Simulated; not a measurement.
CH6OS2Si: results and run times by method

CH6OS2Si (SMILES SCO[SiH2]S) has 11 atoms, and is taken here as neutral and with spin multiplicity 1. A run at the CCSD(T)/def2-TZVPP level (272 basis functions) needed 4.2 min, on 4 threads of an Arm Neoverse V1.

Neighbour distances include: Si–S 2.13 Å, C–S 1.81 Å, Si–O 1.64 Å, C–O 1.40 Å. Single points, computed with an electronic-structure code. Each run used 4 threads of an Arm Neoverse V1.

Method     Basis                       Energy (hartree)  Correlation energy (hartree)  HOMO–LUMO gap (eV)  Dipole (D)  Wall time  Notes
PBE-D4     def2-TZVPP (272 functions)  −1202.33962       –                             5.19                0.84        3.2 s      also forces
r²SCAN-D4  def2-TZVPP (272 functions)  −1202.82153       –                             5.85                0.89        7.0 s      also forces
PBE0-D4    def2-TZVPP (272 functions)  −1202.43957       –                             7.34                –           4.8 s
ωB97M-V    def2-TZVPP (272 functions)  −1202.84861       –                             11.33               0.83        19 s       also forces
ωB97X-V    def2-TZVPP (272 functions)  −1202.75940       –                             11.79               –           13 s
B2PLYP     def2-TZVPP (272 functions)  −1202.49864       –                             –                   –           12 s       17 frozen orbitals
MP2        def2-QZVPP (504 functions)  −1201.36376       −0.95863                      –                   –           43 s       17 frozen orbitals
CCSD(T)    def2-TZVPP (272 functions)  −1201.35410       −0.98644                      –                   –           4.2 min    17 frozen orbitals

With matching settings and hardware, r²SCAN-D4/def2-TZVPP took about 2.2 times as long as PBE-D4/def2-TZVPP, and ωB97M-V/def2-TZVPP about 6.0 times. No ratio to PBE-D4/def2-TZVPP is drawn for the other higher levels, since the runs differ in settings.

The CCSD(T)/def2-TZVPP run was launched with:
    dft run in.yaml --threads 4 --pin off --events-out ev --progress --plain --max-ram 10444MiB

Times are wall-clock times, each measured once on a host shared with other jobs, which makes it rough. The times of the program are those of a development build of December 2026. Unless noted, its times include a search for a lower state from other starts. The results hold for the settings shown, and need not be converged.
